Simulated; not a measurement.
# SiH4S2: results and run times by method

SiH4S2 has 7 atoms, and is taken here with a charge of +1 and with spin multiplicity 2. A run at the CCSD(T)/def2-TZVPP level (182 basis functions) took 2.6 min, on 2 threads of an Arm Neoverse V1. Every run below took under five minutes.

Neighbour distances: S–S 2.06 Å, Si–S 2.14 Å, S–H 1.35 Å, Si–H 1.48 to 1.49 Å. Single points, run with an electronic-structure code. Settings: unrestricted. Each one ran with 2 threads of an Arm Neoverse V1.

| Method | Basis | Energy (hartree) | Correlation energy (hartree) | Wall time | Notes |
| --- | --- | --- | --- | --- | --- |
| PBE-D4 | def2-TZVPP (182 functions) | −1087.50330 | – | 12 s |  |
| r²SCAN-D4 | def2-TZVPP (182 functions) | −1087.90856 | – | 31 s |  |
| B3LYP-D4 | def2-TZVPP (182 functions) | −1088.05684 | – | 21 s |  |
| PBE0-D4 | def2-TZVPP (182 functions) | −1087.59023 | – | 20 s |  |
| ωB97M-V | def2-TZVPP (182 functions) | −1087.90854 | – | 60 s |  |
| B2PLYP | def2-TZVPP (182 functions) | −1087.60816 | – | 15 s | 15 frozen orbitals |
| MP2 | def2-QZVPP (330 functions) | −1086.57694 | −0.48343 | 42 s | 15 frozen orbitals |
| CCSD(T) | def2-TZVPP (182 functions) | −1086.58871 | −0.52748 | 2.6 min | 15 frozen orbitals |

No ratio to PBE-D4/def2-TZVPP is drawn for the higher levels, because of different settings or searches for a lower state.

The CCSD(T)/def2-TZVPP run was launched with `dft run in.yaml --threads 2 --pin off --events-out ev --progress --plain --max-ram 4352MiB`.

Each time is the wall time of a single run on a shared host, where other jobs can slow it. The times of the program are those of a development build of December 2026. Unless noted, its times include a search for a lower state from other starts. Results belong to these settings; their convergence is not shown here.
